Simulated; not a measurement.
# Timings for As2Se3: PBE, RPA@PBE and more

As2Se3 has 5 atoms, and is taken here with a charge of −1 and with spin multiplicity 2. A run at the RPA@PBE/def2-TZVPD level (279 basis functions) took 20 s, on 4 threads of an Arm Neoverse V2, building on an earlier run. Every run below took under a minute.

Neighbour distances: As–Se 2.29 to 2.47 Å, As–As 2.64 Å. Single points, computed with an electronic-structure code. Settings: unrestricted; no search from other starts. Each run used 4 threads of an Arm Neoverse V2.

| Method | Basis | Energy (hartree) | Correlation energy (hartree) | Wall time | Notes |
| --- | --- | --- | --- | --- | --- |
| PBE-D4 | def2-TZVPD (279 functions) | −11674.90180 | – | 11 s | started from an earlier run |
| r²SCAN-D4 | def2-TZVPD (279 functions) | −11676.57775 | – | 24 s | started from an earlier run |
| HF | STO-3G (90 functions) | −11539.27364 | – | 4.2 s |  |
| PBE0-D4 | def2-TZVPD (279 functions) | −11675.23569 | – | 31 s | started from an earlier run; also forces |
| r²SCAN0-D4 | def2-TZVPD (279 functions) | −11676.51604 | – | 42 s | started from an earlier run |
| MP2 | def2-TZVPD (279 functions) | −11669.41383 | −1.32535 | 47 s | 45 frozen orbitals; started from an earlier run |
| RPA@PBE | def2-TZVPD (279 functions) | −11669.94310 | −1.96514 | 20 s | 45 frozen orbitals; started from an earlier run |

No ratio to PBE-D4/def2-TZVPD is drawn for the higher levels, because of different settings or a start from an earlier run. The highest filled level lies above zero in at least one run, where the extra charge is then held only by the finite basis.

The RPA@PBE/def2-TZVPD run was launched with `dft run in.yaml --threads 4 --pin off --events-out ev --progress --plain --max-ram 4787MiB`.

Times are wall-clock times, each measured once on a shared host, where other jobs can slow it. The times of the program are those of a development build of December 2026. Results belong to these settings; their convergence is not shown here.
